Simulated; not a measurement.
# The cost of calculations on C3H4Li

C3H4Li has 8 atoms, and is taken here as neutral and with spin multiplicity 2. A run at the CCSD(T)/def2-SVP level (71 basis functions) finished in 21 s, on 1 thread of an Intel Xeon at 2.5 GHz (Skylake/Cascade Lake).

Neighbour distances: C–C 1.31 to 1.37 Å, Li–C 2.13 to 2.29 Å, C–H 1.09 to 1.13 Å, Li–H 1.92 Å. Single points, computed with an electronic-structure code. Settings: unrestricted. Hardware for each run: 1 thread of an Intel Xeon at 2.5 GHz (Skylake/Cascade Lake).

| Method | Basis | Energy (hartree) | Correlation energy (hartree) | Wall time | Notes |
| --- | --- | --- | --- | --- | --- |
| MP2 | def2-TZVPP (168 functions) | −123.83523 | −0.51556 | 18 s | 3 frozen orbitals |
| CCSD(T) | def2-SVP (71 functions) | −123.64273 | −0.46195 | 21 s | 3 frozen orbitals |

No cost ratio is given, since the runs differ in settings. ⟨S²⟩ of the unrestricted determinant reaches 0.94, against 0.75 for a pure spin state.

Another geometry was used too. Neighbour distances: C–C 1.29 to 1.37 Å, Li–C 2.13 to 2.43 Å, C–H 1.07 to 1.15 Å, Li–H 1.87 Å. Single point, computed with an electronic-structure code. Settings: def2-SVP (71 functions); unrestricted; no search from other starts. r²SCAN-D4 took 7.2 s on 1 thread of an Intel Xeon at 2.5 GHz (Skylake/Cascade Lake). Result: energy −123.96974 hartree.

The CCSD(T)/def2-SVP run was launched with `dft run input.yaml --threads 1 --pin off --max-ram 2610MiB --events-out events.jsonl --progress --plain --runs-dir runs`.

Times are wall-clock times, each measured once on a shared host, where other jobs can slow it. The program was a development build of December 2026, and later builds may differ in speed. Unless noted, its times include a search for a lower state from other starts. Results belong to these settings; their convergence is not shown here.
